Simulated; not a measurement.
# Timings for Ga62PO96: PBE and r²SCAN

The system is a supercell of composition Ga62PO96. A run at the r²SCAN level (159 atoms, 1×1×1 k mesh) finished in 8.6 s, on one NVIDIA H100 GPU and 4 threads of an AMD EPYC 7R13 (Zen 3). Every run below took under ten seconds.

Cell: 159 atoms, edges of 12.456, 12.333 and 11.754 Å, angles of 90°, 103.7° and 90°, 11.03 Å³ per atom. Single points with forces, computed with an electronic-structure code. Settings: a 1×1×1 k mesh; spin-polarised; total moment held. Each one ran with one NVIDIA H100 GPU and 4 threads of an AMD EPYC 7R13 (Zen 3).

| Method | Basis | Gap (eV) | Largest force (eV/Å) | Net moment (μB) | Wall time | Notes |
| --- | --- | --- | --- | --- | --- | --- |
| PBE | PAW (an earlier set), 420 eV | 0.18 | 0.028 | 1.00 | 7.8 s | started from an earlier run |
| r²SCAN | PAW (an earlier set), 500 eV | 0.23 | 0.457 | 1.00 | 8.6 s |  |

No ratio is drawn from the two times, since the runs differ in settings.

Each time is the wall time of a single run on a shared host, where other jobs can slow it. Other jobs may have used the GPU too. The times of the program are those of a development build of December 2026. With spin, its times can include a search for a lower state. Gaps lie between the cell's highest filled and lowest empty level on the k mesh. Results belong to these settings; their convergence is not shown here.
